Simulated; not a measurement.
# Timings for Hf2H10O9: PBE and PBE0

Hf2H10O9 has 21 atoms, and is taken here as neutral and with spin multiplicity 3, which need not be its ground state. A run at the PBE0-D4/def2-TZVP level (419 basis functions) took 11 s, on one NVIDIA H100 GPU and 2 threads of an AMD EPYC 7R13 (Zen 3). Every run below took under a minute.

Neighbour distances: Hf–Hf 3.25 Å, Hf–O 1.94 to 2.42 Å, Hf–H 2.48 Å, O–H 0.96 to 1.00 Å. Single points, run with an electronic-structure code. Settings: def2-TZVP (419 functions); unrestricted; no search from other starts; density fitting; core potential. Hardware for each run: one NVIDIA H100 GPU and 2 threads of an AMD EPYC 7R13 (Zen 3).

| Method | Energy (hartree) | Wall time | Notes |
| --- | --- | --- | --- |
| PBE-D4 | −779.12578 | 14 s | started from an earlier run |
| PBE0-D4 | −779.00499 | 11 s |  |

No ratio is drawn from the two times, since the runs differ in settings.

The PBE0-D4 run was launched with `dft run in.yaml --threads 2 --pin off --events-out ev --progress --plain --max-ram 32768MiB --backend cuda --devices 0, --max-vram 18GiB`.

Each time is the wall time of a single run on a host shared with other jobs, which makes it rough. Other jobs may have used the GPU too. The program was a development build of December 2026, and later builds may differ in speed. Results belong to these settings; their convergence is not shown here.
